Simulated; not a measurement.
# CH3FMgN: results and run times by method

CH3FMgN has 7 atoms, and is taken here with a charge of +1 and with spin multiplicity 1. A run at the r²SCAN-D4/def2-SVP level (75 basis functions) needed 1.9 s, on 1 thread of an Arm Neoverse V2. Every run below took under ten seconds.

Neighbour distances include: Mg–F 2.41 Å, Mg–C 2.20 Å, C–F 1.39 Å, C–N 1.35 Å. Single points, run with an electronic-structure code. Each one ran with 1 thread of an Arm Neoverse V2.

| Method | Basis | Energy (hartree) | Wall time | Notes |
| --- | --- | --- | --- | --- |
| r²SCAN-D4 | def2-SVP (75 functions) | −393.94701 | 1.9 s | no search from other starts |
| HF | STO-3G (27 functions) | −387.83645 | 0.12 s |  |

No cost ratio is given, since the runs differ in settings.

The r²SCAN-D4/def2-SVP run was launched with `dft run input.yaml --threads 1 --pin off --max-ram 2610MiB --events-out events.jsonl --progress --plain --runs-dir runs`.

Times are wall-clock times, each measured once on a host shared with other jobs, which makes it rough. The times of the program are those of a development build of December 2026. Unless noted, its times include a search for a lower state from other starts. Results belong to these settings; their convergence is not shown here.
